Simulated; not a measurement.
# GeN2H5F2 at 3 levels of theory: results, times and hardware

GeN2H5F2 (SMILES N[NH2+][GeH]([F])[F]) has 10 atoms, and is taken here with a charge of +1 and with spin multiplicity 1. A run at the CCSD(T)/def2-SVP level (113 basis functions) needed 22 s, on 2 threads of an Arm Neoverse V2.

Neighbour distances include: Ge–F 1.72 Å, Ge–N 2.01 Å, N–N 1.44 Å, Ge–H 1.53 Å. Single points, computed with an electronic-structure code. Each run used 2 threads of an Arm Neoverse V2.

| Method | Basis | Energy (hartree) | Correlation energy (hartree) | Wall time | Notes |
| --- | --- | --- | --- | --- | --- |
| MP2 | def2-TZVPP (242 functions) | −2387.17216 | −1.17278 | 7.2 s | 13 frozen orbitals |
| CCSD(T) | def2-SVP (113 functions) | −2386.32497 | −0.98668 | 22 s | 13 frozen orbitals |

No ratio is drawn from the two times, since the runs differ in settings.

Another geometry was used too. Neighbour distances include: Ge–F 1.70 Å, Ge–N 2.06 Å, N–N 1.43 Å, Ge–H 1.49 Å. Single point, computed with an electronic-structure code. Settings: def2-SVP (113 functions); no search from other starts. r²SCAN-D4 took 2.5 s on 2 threads of an Arm Neoverse V2. Result: energy −2388.32244 hartree, HOMO–LUMO gap 5.77 eV.

The CCSD(T)/def2-SVP run was launched with `dft run input.yaml --threads 2 --pin off --max-ram 4350MiB --events-out events.jsonl --progress --plain --runs-dir runs`.

Each time is the wall time of a single run on a host shared with other jobs, which makes it rough. The times of the program are those of a development build of December 2026. Unless noted, its times include a search for a lower state from other starts. The results hold for the settings shown, and need not be converged.
